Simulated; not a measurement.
# Timings for C5H7FO: r²SCAN, CCSD(T) and more

C5H7FO (SMILES O=CC1CCC1F) has 14 atoms, and is taken here as neutral and with spin multiplicity 1. A run at the CCSD(T)/def2-SVP level (133 basis functions) needed 13 s, on 2 threads of an Intel Xeon 6975P-C (Granite Rapids). Every run below took under a minute.

Neighbour distances: C–F 1.37 Å, C–O 1.21 Å, C–C 1.50 to 1.56 Å, C–H 1.10 to 1.12 Å. Single points, computed with an electronic-structure code. Each one ran with 2 threads of an Intel Xeon 6975P-C (Granite Rapids).
- MP2 (def2-TZVPP, 315 functions; 7 frozen orbitals): 7.5 s; energy −369.12246 hartree, correlation energy −1.29885 hartree
- CCSD(T) (def2-SVP, 133 functions; 7 frozen orbitals): 13 s; energy −368.52173 hartree, correlation energy −1.12715 hartree

No ratio is drawn from the two times, since the runs differ in settings.

Another geometry was used too. Neighbour distances: C–F 1.37 Å, C–O 1.20 Å, C–C 1.51 to 1.54 Å, C–H 1.09 to 1.11 Å. Single point, computed with an electronic-structure code. Settings: def2-SVP (133 functions); no search from other starts. r²SCAN-D4 took 1.5 s on 2 threads of an Intel Xeon 6975P-C (Granite Rapids). Result: energy −369.29359 hartree, HOMO–LUMO gap 4.54 eV.

The CCSD(T)/def2-SVP run was launched with `dft run input.yaml --threads 2 --pin off --max-ram 5220MiB --events-out events.jsonl --progress --plain --runs-dir runs`.

Each time is the wall time of a single run on a host shared with other jobs, which makes it rough. The times of the program are those of a development build of December 2026. Unless noted, its times include a search for a lower state from other starts. Results belong to these settings; their convergence is not shown here.
